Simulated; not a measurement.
# Timings for LiSiNH2Te: HF and r²SCAN

LiSiNH2Te has 6 atoms, and is taken here as neutral and with spin multiplicity 1. A run at the r²SCAN-D4/def2-SVP level (77 basis functions) finished in 2.4 s, on 1 thread of an Arm Neoverse V2.

Neighbour distances include: Si–Te 2.63 Å, Li–Te 2.72 Å, Si–N 1.67 Å, Li–Si 2.86 Å. Single points, computed with an electronic-structure code. Hardware for each run: 1 thread of an Arm Neoverse V2.

| Method | Basis | Energy (hartree) | Wall time | Notes |
| --- | --- | --- | --- | --- |
| r²SCAN-D4 | def2-SVP (77 functions) | −620.94421 | 2.4 s | no search from other starts; core potential |
| HF | STO-3G (48 functions) | −6895.04699 | 0.42 s |  |

No ratio is drawn from the two times, since the runs differ in settings.

The r²SCAN-D4/def2-SVP run was launched with `dft run input.yaml --threads 1 --pin off --max-ram 2610MiB --events-out events.jsonl --progress --plain --runs-dir runs`.

Each time is the wall time of a single run on a host shared with other jobs, which makes it rough. The times of the program are those of a development build of December 2026. Unless noted, its times include a search for a lower state from other starts. The results hold for the settings shown, and need not be converged.
